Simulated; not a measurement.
Li16SO7: results and run times by method

The system is a periodic cell of composition Li16SO7. A run at the HSE06 level (96 atoms, 1×1×1 shifted k mesh) took 32 s, on one NVIDIA H100 GPU and 2 threads of an AMD EPYC 7R13 (Zen 3).

Cell: 96 atoms, space group Pmm2, edges of 9.462 Å, angles of 90°, 8.82 Å³ per atom. Single point with forces, populations and analysis of states, run with an electronic-structure code. Settings: plane waves to 420 eV with PAW; a 1×1×1 shifted k mesh; no spin polarisation; symmetry off. HSE06 took 32 s on one NVIDIA H100 GPU and 2 threads of an AMD EPYC 7R13 (Zen 3). Result: gap 6.05 eV, largest force 0.034 eV/Å.

Starting cell: 96 atoms, space group P1, edges of 9.418 Å, angles of 90°, 8.70 Å³ per atom. Relaxation of the atoms and part of the cell, run with an electronic-structure code. Further output: populations. Settings: plane waves to 420 eV with PAW; a 1×1×1 shifted k mesh; no spin polarisation; symmetry off. PBEsol took 17 s on one NVIDIA H100 GPU and 2 threads of an AMD EPYC 7R13 (Zen 3). Result: relaxed volume 8.82 Å³/atom, gap 4.59 eV.

The HSE06 run was launched with:
    dft run in.yaml --threads 2 --pin off --max-ram 20900MiB --runs-dir r --events-out ev --progress --plain --backend cuda --devices 0, --max-vram 18GiB

Each time is the wall time of a single run on a host shared with other jobs, which makes it rough. Other jobs may have used the GPU too. The times of the program are those of a development build of December 2026. Gaps are read on the k mesh, which can miss the band edges. Results belong to these settings; their convergence is not shown here.
